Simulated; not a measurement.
# What PBE and PBE0 cost for Sn3

Sn3 has 3 atoms, and is taken here as neutral and with spin multiplicity 3, which need not be its ground state. A run at the PBE0-D4/def2-TZVP level (150 basis functions) finished in 16 s, on 4 threads of an Arm Neoverse V1.

Neighbour distances: Sn–Sn 2.82 Å. Single points, computed with an electronic-structure code. Settings: def2-TZVP (150 functions); unrestricted; no search from other starts; core potential. Each one ran with 4 threads of an Arm Neoverse V1.

| Method | Energy (hartree) | Wall time | Notes |
| --- | --- | --- | --- |
| PBE-D4 | −642.92876 | 5.0 s | started from an earlier run |
| r²SCAN-D4 | −643.15821 | 19 s | started from an earlier run |
| PBE0-D4 | −642.93842 | 16 s |  |

No ratio to PBE-D4 is drawn for r²SCAN-D4 or PBE0-D4, because of different settings or a start from an earlier run.

The PBE0-D4 run was launched with `dft run in.yaml --threads 4 --pin off --events-out ev --progress --plain --max-ram 3916MiB`.

Times are wall-clock times, each measured once on a shared host, where other jobs can slow it. The program was a development build of December 2026, and later builds may differ in speed. Results belong to these settings; their convergence is not shown here.
